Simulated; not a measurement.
# How long does HSE06 take for Cs2O?

The system is a crystal of composition Cs2O. A run at the HSE06 level (6 atoms, 2×2×4 k mesh) took 69 s, on 4 threads of an Arm Neoverse V1. Every run below took under five minutes.

Cell: 6 atoms, space group Pnnm, edges of 6.400, 7.179 and 4.285 Å, angles of 90°, 32.81 Å³ per atom. Single points with forces, stress and bands on a path, computed with an electronic-structure code. Settings: no spin polarisation. Each one ran with 4 threads of an Arm Neoverse V1.

| Method | Basis | k mesh | Gap (eV) | Pressure (GPa) | Largest force (eV/Å) | Wall time |
| --- | --- | --- | --- | --- | --- | --- |
| PBE | PAW, 420 eV | 4×4×6 | 1.00 | 0.9 | 0.005 | 9.0 s |
| r²SCAN | PAW, 500 eV | 4×4×6 | 1.34 | 0.0 | 0.000 | 9.5 s |
| HSE06 | PAW, 420 eV | 2×2×4 | 2.06 | 0.2 | 0.066 | 69 s |
| PBE0 | PAW, 420 eV | 2×2×4 | 2.77 | 0.2 | 0.062 | 70 s |

No ratio to PBE is drawn for r²SCAN, HSE06 or PBE0, since the runs differ in settings.

Starting cell: 6 atoms, space group Pnnm, edges of 7.081, 7.213 and 4.224 Å, angles of 90°, 35.96 Å³ per atom. Relaxations of cell and atoms, run with an electronic-structure code. Further output: fields on a grid. Settings: a 4×4×6 k mesh; no spin polarisation. Each one ran with 4 threads of an Arm Neoverse V1.

| Method | Basis | Relaxed volume (Å³/atom) | Gap (eV) | Wall time |
| --- | --- | --- | --- | --- |
| LDA | PAW, 420 eV | 28.83 | 1.30 | 68 s |
| r²SCAN | PAW, 500 eV | 32.81 | 1.34 | 1.8 min |

No cost ratio is given, since the runs differ in settings.

The HSE06 run was launched with `dft run input.yaml --threads 4 --pin off --max-ram 5529MiB --backend cpu --events-out ev --progress --plain --runs-dir out`.

Times are wall-clock times, each measured once on a host shared with other jobs, which makes it rough. The times of the program are those of a development build of December 2026. Gaps are read on the k mesh, which can miss the band edges. Results belong to these settings; their convergence is not shown here.
